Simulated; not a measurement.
# What HF and r²SCAN cost for C2H2Al2B

C2H2Al2B has 7 atoms, and is taken here with a charge of −1 and with spin multiplicity 1. A run at the r²SCAN-D4/def2-SVPD level (124 basis functions) finished in 2.2 s, on 2 threads of an Arm Neoverse V1. Every run below took under ten seconds.

Neighbour distances include: Al–Al 2.62 Å, Al–C 1.95 to 2.42 Å, Al–B 2.06 Å, C–C 1.29 Å. Single points, run with an electronic-structure code. Hardware for each run: 2 threads of an Arm Neoverse V1.

| Method | Basis | Energy (hartree) | Wall time | Notes |
| --- | --- | --- | --- | --- |
| r²SCAN-D4 | def2-SVPD (124 functions) | −586.68848 | 2.2 s | no search from other starts |
| HF | STO-3G (35 functions) | −577.94886 | 0.16 s |  |

No ratio is drawn from the two times, since the runs differ in settings.

The r²SCAN-D4/def2-SVPD run was launched with `dft run input.yaml --threads 2 --pin off --max-ram 4350MiB --events-out events.jsonl --progress --plain --runs-dir runs`.

Each time is the wall time of a single run on a shared host, where other jobs can slow it. The program was a development build of December 2026, and later builds may differ in speed. Unless noted, its times include a search for a lower state from other starts. Results belong to these settings; their convergence is not shown here.
